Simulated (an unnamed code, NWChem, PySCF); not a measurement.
What LDA and CCSD(T) cost for GaICl2

GaICl2 (SMILES [Cl][Ga]([Cl])[I]) has 4 atoms, and is taken here as neutral and with spin multiplicity 1. A run at the CCSD(T)/def2-TZVPP level (182 basis functions) needed 9.5 s in the unnamed code, on 4 threads of an Intel Xeon 6975P-C (Granite Rapids).

Neighbour distances: Ga–I 2.45 Å, Ga–Cl 2.12 Å. Single points, computed with the unnamed code. Settings: core potential. Hardware for each run: 4 threads of an Intel Xeon 6975P-C (Granite Rapids).

Method        Basis                       Energy (hartree)  Correlation energy (hartree)  HOMO–LUMO gap (eV)  Dipole (D)  Wall time  Notes
LDA           def2-TZVPP (182 functions)  −3136.75090       –                             3.92                –           0.50 s
revPBE-D4     def2-TZVPP (182 functions)  −3142.89900       –                             4.12                –           0.75 s
B97M-V        def2-TZVPP (182 functions)  −3142.53626       –                             4.64                –           2.5 s
r²SCAN-D4     def2-TZVPP (182 functions)  −3143.20967       –                             4.61                0.98        1.8 s      also forces
CAM-B3LYP-D4  def2-TZVPP (182 functions)  −3143.31342       –                             8.31                –           1.7 s
HSE06-D4      def2-TZVPP (182 functions)  −3142.60865       –                             5.35                –           1.6 s
PBE0-D4       def2-TZVPP (182 functions)  −3142.62572       –                             6.11                –           1.4 s
B2PLYP        def2-TZVPP (182 functions)  −3142.37181       –                             –                   –           2.1 s      23 frozen orbitals
MP2           def2-QZVPP (311 functions)  −3140.72111       −1.53650                      –                   –           6.0 s      23 frozen orbitals
RPA@PBE       def2-TZVPP (182 functions)  −3140.58400       −1.53004                      –                   –           1.8 s      23 frozen orbitals
CCSD(T)       def2-TZVPP (182 functions)  −3140.22870       −1.10999                      –                   –           9.5 s      23 frozen orbitals

With matching settings and hardware, B2PLYP/def2-TZVPP took about 0.84 times as long as B97M-V/def2-TZVPP, RPA@PBE/def2-TZVPP about 0.70 times and CCSD(T)/def2-TZVPP about 3.8 times. A ratio under one can come from fewer iterations or a quieter host. No ratio to B97M-V/def2-TZVPP is drawn for MP2/def2-QZVPP, since the runs differ in settings.

Neighbour distances: Ga–I 2.45 Å, Ga–Cl 2.12 Å. Single points with forces, run with PySCF 2.14.0. Hardware for each run: 1 thread of an Intel Xeon at 2.7 GHz.

Method  Basis                      Energy (hartree)  Correlation energy (hartree)  HOMO–LUMO gap (eV)  Dipole (D)  Notes
BP86    3-21G (79 functions)       −9722.40188       –                             4.08                1.41
PBE0    def2-SVPD (127 functions)  −3142.06063       –                             5.95                1.12        core potential
MP2     def2-SVPD (127 functions)  −3139.17388       −0.61525                      –                   –           23 frozen orbitals; core potential

With matching settings and hardware, MP2/def2-SVPD took about as long as PBE0/def2-SVPD.

The geometry is the same as just above. Single points with forces, run with NWChem 7.3.0. Each one ran with 1 thread of an Intel Xeon Platinum 8488C (Sapphire Rapids).

Method  Basis                    Energy (hartree)  HOMO–LUMO gap (eV)  Dipole (D)  Notes
BP86    3-21G (79 functions)     −9722.40186       4.08                1.41
HF      def2-SVP (94 functions)  −3138.54511       12.14               0.76        core potential
PBE0    def2-SVP (94 functions)  −3142.04744       6.13                0.84        core potential

No ratio to BP86/3-21G is drawn for PBE0/def2-SVP, since the runs differ in settings.

The CCSD(T)/def2-TZVPP run was launched with:
    dft run in.yaml --threads 4 --pin off --events-out ev --progress --plain --max-ram 10444MiB

Times are wall-clock times, each measured once on a host shared with other jobs, which makes it rough. The times of the unnamed code are those of a development build of December 2026. Unless noted, its times include a search for a lower state from other starts. Results belong to these settings; their convergence is not shown here.
